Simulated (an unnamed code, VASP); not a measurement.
# CdCSb2: results and run times by method

The system is a crystal of composition CdCSb2. A run at the HSE06 level (8 atoms, 4×4×4 k mesh) took 2.1 min in the unnamed code, on one NVIDIA H100 GPU and 2 threads of an AMD EPYC 7R13 (Zen 3).

Cell: 8 atoms, space group I-42d, edges of 6.691 Å, angles of 125.9°, 125.9° and 80.1°, 23.74 Å³ per atom. Single points with forces, stress and bands on a path, run with the unnamed code. Settings: no spin polarisation.
- PBE (plane waves to 420 eV with PAW; 6×6×6 mesh): 29 s on 2 threads of an AMD EPYC 7R13 (Zen 3); gap 0.18 eV, pressure 1.5 GPa, largest force 0.034 eV/Å
- r²SCAN (plane waves to 500 eV with PAW; 6×6×6 mesh): 26 s on 2 threads of an AMD EPYC 7R13 (Zen 3); gap 0.14 eV, pressure 0.0 GPa, largest force 0.002 eV/Å
- HSE06 (plane waves to 420 eV with PAW; 4×4×4 mesh): 2.1 min on one NVIDIA H100 GPU and 2 threads of an AMD EPYC 7R13 (Zen 3); gap 0.29 eV, pressure −1.0 GPa, largest force 0.154 eV/Å

No ratio to PBE is drawn for r²SCAN or HSE06, since the runs differ in hardware or settings.

Starting cell: 8 atoms, space group I-42d, edges of 6.737 Å, angles of 125.7°, 125.7° and 80.3°, 24.30 Å³ per atom. Relaxation of cell and atoms, computed with VASP 6.6.1. Settings: plane waves to 660 eV with PAW (C, Cd, Sb); a 6×6×6 k mesh; no spin polarisation; r²SCAN. Result: relaxed volume 23.80 Å³/atom, gap 0.17 eV.

r²SCAN includes a first relaxation with PBE.

Each step of the r²SCAN (VASP) run was launched with `mpirun -np 4 vasp_std > vasp.out`.

Each time is the wall time of a single run on a shared host, where other jobs can slow it. Other jobs may have used the GPU too. The unnamed code was a development build of December 2026, and later builds may differ in speed. Gaps are read on the k mesh, which can miss the band edges. Results belong to these settings; their convergence is not shown here.
